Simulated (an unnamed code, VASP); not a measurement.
# How long does HSE06 take for ZrTiAs?

The system is a crystal of composition ZrTiAs. A run at the HSE06 level (6 atoms, 3×3×3 k mesh) needed 33 min in VASP, with 1 MPI rank on an AMD EPYC 7R13 (Zen 3).

Cell: 6 atoms, space group I4/mmm, edges of 3.759, 3.759 and 7.801 Å, angles of 76.1°, 76.1° and 90°, 17.27 Å³ per atom. Single point with forces, stress and fields on a grid, run with VASP 6.6.1. Settings: plane waves to 400 eV with PAW (As, Ti_sv, Zr_sv); a 3×3×3 k mesh; no spin polarisation. HSE06 took 33 min with 1 MPI rank on an AMD EPYC 7R13 (Zen 3). Result: gap 0.08 eV, pressure 1.0 GPa, largest force 0.270 eV/Å.

The time of HSE06 includes a first step with PBE, which took 21 s. A busy host probably lengthened the run of HSE06.

Starting cell: 6 atoms, space group I4/mmm, edges of 7.872 Å, angles of 152.1°, 152.1° and 39.8°, 17.74 Å³ per atom. Relaxation of cell and atoms, run with the unnamed code. Settings: plane waves to 520 eV with PAW; a 14×14×14 k mesh; no spin polarisation; PBEsol. Result: relaxed volume 17.19 Å³/atom, no gap.

Each step of the HSE06 run was launched with `mpirun -np 1 vasp_std > vasp.out`.

Each time is the wall time of a single run on a host shared with other jobs, which makes it rough. Gaps are read on the k mesh, which can miss the band edges. Results belong to these settings; their convergence is not shown here.
